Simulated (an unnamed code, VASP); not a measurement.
# What PBE and HSE06 cost for Al3BP4

The system is a crystal of composition Al3BP4. A run at the HSE06 level (8 atoms, 4×4×4 k mesh) finished in 1.9 min in the unnamed code, on 4 threads of an AMD EPYC 7571.

Cell: 8 atoms, space group P-43m, edges of 5.256 Å, angles of 90°, 18.15 Å³ per atom. Single points with forces and stress, computed with the unnamed code. Settings: no spin polarisation.
- PBE (plane waves to 420 eV with PAW; 6×6×6 mesh; also bands on a path): 9.6 s on 4 threads of an AMD EPYC 7571; gap 1.07 eV, pressure 1.2 GPa, largest force 0.139 eV/Å
- r²SCAN (plane waves to 500 eV with PAW; 4×4×4 mesh): 4.4 s on 2 threads of an Arm Neoverse V1; gap 1.31 eV, pressure 0.0 GPa, largest force 0.001 eV/Å
- HSE06 (plane waves to 420 eV with PAW; 4×4×4 mesh; also bands on a path): 1.9 min on 4 threads of an AMD EPYC 7571; gap 1.78 eV, pressure −0.4 GPa, largest force 0.091 eV/Å
- PBE0 (plane waves to 420 eV with PAW; 4×4×4 mesh; also bands on a path): 2.0 min on 4 threads of an AMD EPYC 7571; gap 2.45 eV, pressure −0.6 GPa, largest force 0.082 eV/Å

No ratio to PBE is drawn for r²SCAN, HSE06 or PBE0, since the runs differ in hardware or settings.

Starting cell: 8 atoms, space group P-43m, edges of 5.277 Å, angles of 90°, 18.37 Å³ per atom. Relaxation of cell and atoms, run with VASP 6.6.1. Settings: plane waves to 550 eV with PAW (Al, B, P); a 4×4×4 k mesh; no spin polarisation; r²SCAN. Result: relaxed volume 18.09 Å³/atom, gap 1.33 eV.

The HSE06 run was launched with `dft run input.yaml --threads 4 --pin off --max-ram 6451MiB --backend cpu --events-out ev --progress --plain --runs-dir out`.

Each time is the wall time of a single run on a shared host, where other jobs can slow it. The times of the unnamed code are those of a development build of December 2026. Gaps are read on the k mesh, which can miss the band edges. Results belong to these settings; their convergence is not shown here.
